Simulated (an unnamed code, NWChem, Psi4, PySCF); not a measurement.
The cost of calculations on LiH

LiH has 2 atoms, and is taken here as neutral and with spin multiplicity 3, which need not be its ground state. A run at the full CI/aug-cc-pVTZ level (69 basis functions) needed 2.2 s in the unnamed code, on 1 thread of an Arm Neoverse V1.

Neighbour distances: Li–H 1.70 Å. Single points, computed with the unnamed code. Each one ran with 1 thread of an Arm Neoverse V1.

Method         Basis                       Energy (hartree)  Correlation energy (hartree)  Dipole (D)  Wall time  Notes
PBE            aug-cc-pVTZ (69 functions)  −7.93783          –                             –           2.5 s      unrestricted
r²SCAN         aug-cc-pVTZ (69 functions)  −7.95729          –                             4.01        3.9 s      unrestricted; also forces
HF             aug-cc-pVTZ (69 functions)  −7.90809          –                             –           0.15 s     unrestricted
B3LYP          aug-cc-pVTZ (69 functions)  −7.97060          –                             –           0.96 s     unrestricted
HSE06          aug-cc-pVTZ (69 functions)  −7.94323          –                             –           2.3 s      unrestricted
PBE0           aug-cc-pVTZ (69 functions)  −7.94461          –                             3.98        1.0 s      unrestricted; also forces
PBE-QIDH       aug-cc-pVTZ (69 functions)  −7.93815          –                             –           1.1 s      1 frozen orbital; unrestricted
MP2            6-31++G** (25 functions)    −7.90324          −0.00037                      –           0.09 s     1 frozen orbital; unrestricted
RPA@PBE        aug-cc-pVTZ (69 functions)  −7.94876          −0.04307                      –           3.5 s      1 frozen orbital; unrestricted
MRCISD+Q(4,6)  def2-SVPD (20 functions)    −7.90409          –                             –           0.60 s     restricted open-shell
CCSD(T)        aug-cc-pVTZ (69 functions)  −7.90918          −0.00109                      –           4.3 s      1 frozen orbital; unrestricted; also forces
CCSDT          def2-SVP (14 functions)     −7.90102          −0.00325                      –           0.66 s     no frozen orbitals; unrestricted; also forces
full CI        aug-cc-pVTZ (69 functions)  −7.90917          –                             –           2.2 s      1 frozen orbital; restricted open-shell

No ratio to PBE/aug-cc-pVTZ is drawn for the higher levels, because of different settings or searches for a lower state.

Another geometry was used too. Neighbour distances: Li–H 1.60 Å. Single points, computed with Psi4 1.11. Settings: cc-pVTZ (44 functions); unrestricted.

Method      Energy (hartree)  Correlation energy (hartree)  Dipole (D)  Hardware                                       Notes
revPBE      −7.95976          –                             4.07        1 thread, AMD EPYC 7R43 (Zen 3)                also forces
r²SCAN      −7.95176          –                             4.21        1 thread, AMD EPYC 7R43 (Zen 3)                also forces
HF          −7.90257          –                             4.52        1 thread, AMD EPYC 7R43 (Zen 3)                also forces
M06-2X      −7.94478          –                             3.89        1 thread, AMD EPYC 7R43 (Zen 3)                also forces
DSD-PBEP86  −7.92617          –                             –           1 thread, Intel Xeon 6975P-C (Granite Rapids)  no frozen orbitals; density fitting for correlation
MP2         −7.91528          −0.01270                      –           1 thread, AMD EPYC 7R43 (Zen 3)                no frozen orbitals
MP3         −7.91737          −0.01480                      –           1 thread, Intel Xeon 6975P-C (Granite Rapids)  no frozen orbitals
CCSD(T)     −7.91798          −0.01540                      –           1 thread, AMD EPYC 7R43 (Zen 3)                no frozen orbitals

MP2 gives 82 % of the correlation energy of CCSD(T).

The geometry is the same as just above. Single points, computed with NWChem 7.3.0. Settings: cc-pVTZ (44 functions); unrestricted. Each run used 1 thread of an AMD EPYC 9R45 (Zen 5).

Method   Energy (hartree)  Correlation energy (hartree)  Dipole (D)
PBE      −7.93198          –                             4.05
r²SCAN   −7.95177          –                             –
HF       −7.90257          –                             4.52
PBE0     −7.93896          –                             4.17
B2PLYP   −7.94208          –                             –
MP2      −7.91528          −0.01270                      –
MP3      −7.91737          −0.01480                      –
CCSD(T)  −7.91798          −0.01540                      –

No ratio to PBE is drawn for the higher levels, because of different settings or a very short run.

The geometry is the same as just above. Single points, computed with PySCF 2.14.0. Settings: ccECP-cc-pVTZ (43 functions); unrestricted; core potential. Each run used 1 thread of an Arm Neoverse V2.

Method   Energy (hartree)  Correlation energy (hartree)  Dipole (D)
PBE      −0.67051          –                             4.13
PBE0     −0.67231          –                             4.27
B2PLYP   −0.66410          –                             –
MP2      −0.66631          −0.00065                      –
CCSD(T)  −0.66673          −0.00107                      –
CCSDT    −0.66673          −0.00107                      –

No ratio to PBE is drawn for the higher levels, because of a very short run.

The full CI/aug-cc-pVTZ run was launched with:
    dft run in.yaml --threads 1 --pin off --events-out ev --progress --plain --max-ram 2393MiB

Times are wall-clock times, each measured once on a shared host, where other jobs can slow it. The unnamed code was a development build of December 2026, and later builds may differ in speed. Unless noted, its times include a search for a lower state from other starts. Results belong to these settings; their convergence is not shown here.
